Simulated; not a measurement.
# What PBE and HSE06 cost for Zn36NH3O36

The system is a slab of composition Zn36NH3O36. A run at the HSE06-D3(BJ) level (76 atoms, 1×1×1 k mesh) needed 3.4 min, on 8 threads of an Intel Xeon Platinum 8375C (Ice Lake). Every run below took under five minutes.

Cell: 76 atoms, edges of 9.750, 10.414 and 22.067 Å, angles of 90°. Single points, computed with an electronic-structure code. Settings: a 1×1×1 k mesh; no spin polarisation.

| Method | Basis | Gap (eV) | Largest force (eV/Å) | Wall time | Hardware | Notes |
| --- | --- | --- | --- | --- | --- | --- |
| PBE | PAW, 420 eV | 0.72 | 1.571 | 14 s | 8 threads, Intel Xeon Platinum 8375C (Ice Lake) | also forces |
| PBEsol | PAW, 420 eV | 0.69 | 1.878 | 13 s | 8 threads, Intel Xeon Platinum 8375C (Ice Lake) | also forces |
| r²SCAN | PAW, 500 eV | 1.07 | 1.902 | 57 s | 8 threads, Intel Xeon Platinum 8375C (Ice Lake) | also forces |
| HSE06-D3(BJ) | PAW, 420 eV | 2.22 | – | 3.4 min | 8 threads, Intel Xeon Platinum 8375C (Ice Lake) |  |
| HSE06-D3(BJ) | PAW, 420 eV | 2.22 | – | 12 s | 1 × NVIDIA H100 + 4 threads, AMD EPYC 7R13 (Zen 3) |  |

No ratio to PBE is drawn for r²SCAN, HSE06-D3(BJ) (CPU) or HSE06-D3(BJ) (GPU), since the runs differ in hardware or settings. The gap is 1.50 eV wider with HSE06-D3(BJ) (CPU) than with PBE. The forces show that the atoms are well away from equilibrium.

The HSE06-D3(BJ) (CPU) run was launched with `dft run input.yaml --threads 8 --pin off --max-ram 15360MiB --backend cpu --events-out ev --progress --plain --runs-dir out`.

Each time is the wall time of a single run on a host shared with other jobs, which makes it rough. Other jobs may have used the GPU too. The program was a development build of December 2026, and later builds may differ in speed. Gaps lie between the cell's highest filled and lowest empty level on the k mesh. The results hold for the settings shown, and need not be converged.
